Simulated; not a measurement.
# Si4Se4: results and run times by method

Si4Se4 has 8 atoms, and is taken here with a charge of +1 and with spin multiplicity 2. A run at the RPA@PBE/def2-SVP level (200 basis functions) needed 34 s, on 4 threads of an Arm Neoverse N1, building on an earlier run.

Neighbour distances: Si–Se 2.27 to 2.67 Å, Si–Si 2.50 Å. Single points, run with an electronic-structure code. Settings: unrestricted; no search from other starts. Each run used 4 threads of an Arm Neoverse N1.

| Method | Basis | Energy (hartree) | Correlation energy (hartree) | Wall time | Notes |
| --- | --- | --- | --- | --- | --- |
| PBE-D4 | def2-SVP (200 functions) | −10760.59350 | – | 17 s | started from an earlier run |
| r²SCAN-D4 | def2-TZVP (340 functions) | −10764.00112 | – | 1.8 min | started from an earlier run |
| HF | 6-31G (160 functions) | −10753.23626 | – | 22 s |  |
| B3LYP-D4 | 6-31G (160 functions) | −10762.63394 | – | 29 s |  |
| PBE0-D4 | def2-SVP (200 functions) | −10760.96870 | – | 41 s | started from an earlier run |
| MP2 | def2-SVP (200 functions) | −10754.65236 | −1.25094 | 55 s | 56 frozen orbitals; started from an earlier run |
| RPA@PBE | def2-SVP (200 functions) | −10755.19347 | −1.91382 | 34 s | 56 frozen orbitals; started from an earlier run |

At the same numerical settings on the same kind of machine, B3LYP-D4/6-31G took about 1.3 times as long as HF/6-31G. No ratio to HF/6-31G is drawn for PBE0-D4/def2-SVP, MP2/def2-SVP or RPA@PBE/def2-SVP, since the runs differ in settings. ⟨S²⟩ of the unrestricted determinant reaches 1.59, against 0.75 for a pure spin state.

The RPA@PBE/def2-SVP run was launched with `dft run in.yaml --threads 4 --pin off --events-out ev --progress --plain --max-ram 6963MiB`.

Each time is the wall time of a single run on a shared host, where other jobs can slow it. The program was a development build of December 2026, and later builds may differ in speed. The results hold for the settings shown, and need not be converged.
